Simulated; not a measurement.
# YbZn: results and run times by method

The system is a crystal of composition YbZn. A run at the r²SCAN-D4 level (2 atoms, 8×8×8 k mesh) took 4.4 s, on 4 threads of an Arm Neoverse N1.

Cell: 2 atoms, space group Pm-3m, edges of 3.629 Å, angles of 90°, 23.90 Å³ per atom. Single points with forces and stress, computed with an electronic-structure code. Settings: an 8×8×8 k mesh; no spin polarisation. Each one ran with 4 threads of an Arm Neoverse N1.

| Method | Basis | Gap (eV) | Pressure (GPa) | Wall time |
| --- | --- | --- | --- | --- |
| LDA | PAW, 420 eV | none | −6.5 | 1.7 s |
| PBE | PAW, 420 eV | none | −1.4 | 2.0 s |
| r²SCAN-D4 | PAW, 500 eV | none | −3.6 | 4.4 s |

No ratio to PBE is drawn for r²SCAN-D4, since the runs differ in settings.

The r²SCAN-D4 run was launched with `dft run input.yaml --threads 4 --pin off --max-ram 6144MiB --backend cpu --events-out ev --progress --plain --runs-dir out`.

Each time is the wall time of a single run on a host shared with other jobs, which makes it rough. The times of the program are those of a development build of December 2026. The results hold for the settings shown, and need not be converged.
